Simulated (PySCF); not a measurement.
# How long does PBE0 take for C6H4BrCl?

C6H4BrCl (SMILES C=C1C(Cl)=CC=C1Br) has 12 atoms, and is taken here as neutral and with spin multiplicity 1. An NMR calculation at the PBE0/pcSseg-1 level (187 basis functions) needed 22 s in PySCF, on 1 thread of an AMD EPYC 7B13 (Zen 3).

Neighbour distances: C–Br 1.88 Å, C–Cl 1.71 Å, C–C 1.33 to 1.47 Å, C–H 1.07 to 1.08 Å. NMR calculations, computed with PySCF 2.14.0 (with in-house routines). Settings: pcSseg-1 (187 functions); density fitting. Each run used 1 thread of an AMD EPYC 7B13 (Zen 3).

| Method | Mean C shielding (ppm) | Mean H shielding (ppm) | HOMO–LUMO gap (eV) | Wall time | Notes |
| --- | --- | --- | --- | --- | --- |
| KT3 | 57.9 | 25.37 | 2.05 | 18 s | continuum solvent, cyclohexane |
| PBE0 | 48.1 | 25.12 | 3.80 | 22 s |  |

No ratio is drawn from the two times, since the runs differ in settings.

Each time is the wall time of a single run on a shared host, where other jobs can slow it. The results hold for the settings shown, and need not be converged.
